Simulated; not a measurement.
# What r²SCAN and CCSD(T) cost for C2H2FGa

C2H2FGa (SMILES [CH2+][C](F)[Ga]) has 6 atoms, and is taken here with a charge of +1 and with spin multiplicity 2. A run at the CCSD(T)/def2-SVP level (84 basis functions) needed 26 s, on 1 thread of an Intel Xeon Platinum 8259CL (Cascade Lake).

Neighbour distances: Ga–C 2.10 Å, C–F 1.30 Å, C–C 1.33 Å, C–H 1.09 to 1.10 Å. Single points, computed with an electronic-structure code. Settings: unrestricted. Each run used 1 thread of an Intel Xeon Platinum 8259CL (Cascade Lake).

| Method | Basis | Energy (hartree) | Correlation energy (hartree) | Wall time | Notes |
| --- | --- | --- | --- | --- | --- |
| MP2 | def2-TZVPP (169 functions) | −2100.05901 | −0.71543 | 28 s | 12 frozen orbitals |
| CCSD(T) | def2-SVP (84 functions) | −2099.52165 | −0.64303 | 26 s | 12 frozen orbitals |

No cost ratio is given, since the runs differ in settings. ⟨S²⟩ of the unrestricted determinant reaches 0.94, against 0.75 for a pure spin state.

Another geometry was used too. Neighbour distances: Ga–C 2.44 Å, C–F 1.35 Å, C–C 1.29 Å, C–H 1.08 to 1.09 Å. Single point, computed with an electronic-structure code. Settings: def2-SVP (84 functions); unrestricted; no search from other starts. r²SCAN-D4 took 4.8 s on 1 thread of an Intel Xeon Platinum 8259CL (Cascade Lake). Result: energy −2101.26204 hartree.

The CCSD(T)/def2-SVP run was launched with `dft run input.yaml --threads 1 --pin off --max-ram 2610MiB --events-out events.jsonl --progress --plain --runs-dir runs`.

Each time is the wall time of a single run on a shared host, where other jobs can slow it. The times of the program are those of a development build of December 2026. Unless noted, its times include a search for a lower state from other starts. Results belong to these settings; their convergence is not shown here.
